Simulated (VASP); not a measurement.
# Ge3Si: results and run times by method

The system is an interface cell of composition Ge3Si. A run at the HSE06 level (4 atoms, 4×4×2 k mesh) finished in 39 min in VASP, with 1 MPI rank on an Intel Xeon.

Cell: 4 atoms, edges of 3.842, 3.842 and 5.723 Å, angles of 90°. Single points with forces and stress, computed with VASP 6.6.1. Settings: plane waves to 410 eV with PAW (Ge_d, Si); no spin polarisation.
- PBEsol (6×6×4 mesh): 1.9 min with 1 MPI rank on an Intel Xeon Platinum 8259CL (Cascade Lake); gap 0.04 eV, largest force 0.009 eV/Å
- HSE06 (4×4×2 mesh): 39 min with 1 MPI rank on an Intel Xeon; gap 0.67 eV, largest force 0.005 eV/Å

No cost ratio is given, since the runs differ in hardware and settings. The time of HSE06 includes a first step with PBE, which took 21 s.

Each step of the HSE06 run was launched with `mpirun -np 1 vasp_std > vasp.out`.

Each time is the wall time of a single run on a shared host, where other jobs can slow it. Gaps lie between the cell's highest filled and lowest empty level on the k mesh. The results hold for the settings shown, and need not be converged.
